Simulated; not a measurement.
# SnGeH5: results and run times by method

SnGeH5 (SMILES [GeH3][SnH2]) has 7 atoms, and is taken here as neutral and with spin multiplicity 2. A run at the CCSD(T)/def2-TZVPP level (168 basis functions) finished in 5.5 s, on one NVIDIA H100 GPU and 2 threads of an AMD EPYC 7R13 (Zen 3).

Neighbour distances: Sn–Ge 2.61 Å, Sn–H 1.72 Å, Ge–H 1.54 Å. Single points, computed with an electronic-structure code. Settings: unrestricted; core potential.

| Method | Basis | Energy (hartree) | Correlation energy (hartree) | Dipole (D) | Wall time | Hardware | Notes |
| --- | --- | --- | --- | --- | --- | --- | --- |
| LDA | def2-TZVPP (168 functions) | −2290.71415 | – | – | 1.9 s | 2 threads, AMD EPYC 7R13 (Zen 3) |  |
| revPBE-D4 | def2-TZVPP (168 functions) | −2294.16409 | – | – | 3.1 s | 2 threads, AMD EPYC 7R13 (Zen 3) |  |
| B97M-V | def2-TZVPP (168 functions) | −2293.87997 | – | – | 11 s | 2 threads, AMD EPYC 7R13 (Zen 3) |  |
| r²SCAN-D4 | def2-TZVPP (168 functions) | −2294.33752 | – | 0.32 | 7.5 s | 2 threads, AMD EPYC 7R13 (Zen 3) | also forces |
| HSE06-D4 | def2-TZVPP (168 functions) | −2294.00727 | – | – | 6.0 s | 2 threads, AMD EPYC 7R13 (Zen 3) |  |
| PBE0-D4 | def2-TZVPP (168 functions) | −2294.00938 | – | – | 5.0 s | 2 threads, AMD EPYC 7R13 (Zen 3) |  |
| r²SCAN0-D4 | def2-TZVPP (168 functions) | −2294.29250 | – | – | 8.5 s | 2 threads, AMD EPYC 7R13 (Zen 3) |  |
| B2PLYP | def2-TZVPP (168 functions) | −2293.67794 | – | – | 7.5 s | 2 threads, AMD EPYC 7R13 (Zen 3) | 13 frozen orbitals |
| MP2 | def2-QZVPP (321 functions) | −2292.69880 | −1.05674 | – | 3.3 s | 1 × NVIDIA H100 + 2 threads, AMD EPYC 7R13 (Zen 3) | 13 frozen orbitals |
| RPA@PBE | def2-TZVPP (168 functions) | −2292.47000 | −0.92317 | – | 6.5 s | 2 threads, AMD EPYC 7R13 (Zen 3) | 13 frozen orbitals |
| CCSD(T) | def2-TZVPP (168 functions) | −2292.21914 | −0.62116 | – | 5.5 s | 1 × NVIDIA H100 + 2 threads, AMD EPYC 7R13 (Zen 3) | 13 frozen orbitals |

No ratio to LDA/def2-TZVPP is drawn for the higher levels, because of different hardware or settings or searches for a lower state.

The CCSD(T)/def2-TZVPP run was launched with `dft run in.yaml --threads 2 --pin off --events-out ev --progress --plain --max-ram 22528MiB --backend cuda --devices 0, --max-vram 18GiB`.

Times are wall-clock times, each measured once on a shared host, where other jobs can slow it. Other jobs may have used the GPU too. The times of the program are those of a development build of December 2026. Unless noted, its times include a search for a lower state from other starts. The results hold for the settings shown, and need not be converged.
